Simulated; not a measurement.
# What PBE and MP2 cost for Sn21AsH32

Sn21AsH32 has 54 atoms, and is taken here with a charge of −1 and with spin multiplicity 3, which need not be its ground state. A run at the MP2/def2-SVP level (738 basis functions) finished in 28 s, on one NVIDIA H100 GPU and 11 threads of an AMD EPYC 7R13 (Zen 3), building on an earlier run. Every run below took under a minute.

Neighbour distances: Sn–Sn 2.80 to 3.37 Å, Sn–As 2.63 to 2.64 Å, Sn–H 1.72 to 1.75 Å. Single points, run with an electronic-structure code. Settings: unrestricted; no search from other starts; core potential; started from an earlier run. Each one ran with one NVIDIA H100 GPU and 11 threads of an AMD EPYC 7R13 (Zen 3).

| Method | Basis | Energy (hartree) | Correlation energy (hartree) | Wall time | Notes |
| --- | --- | --- | --- | --- | --- |
| BLYP-D4 | def2-TZVP (1290 functions) | −6754.95742 | – | 13 s | density fitting |
| PBE-D4 | def2-TZVP (1290 functions) | −6755.62198 | – | 12 s | density fitting |
| r²SCAN-D4 | def2-TZVP (1290 functions) | −6757.67728 | – | 15 s | density fitting |
| PBE0-D4 | def2-TZVP (1290 functions) | −6755.91789 | – | 24 s | density fitting |
| MP2 | def2-SVP (738 functions) | −6735.79950 | −2.67326 | 28 s | 93 frozen orbitals |

No ratio to PBE-D4/def2-TZVP is drawn for r²SCAN-D4/def2-TZVP, PBE0-D4/def2-TZVP or MP2/def2-SVP, because of different settings or a start from an earlier run.

The MP2/def2-SVP run was launched with `dft run in.yaml --threads 11 --pin off --events-out ev --progress --plain --max-ram 174080MiB --backend cuda --devices 0, --max-vram 75GiB`.

Each time is the wall time of a single run on a host shared with other jobs, which makes it rough. The program was a development build of December 2026, and later builds may differ in speed. The results hold for the settings shown, and need not be converged.
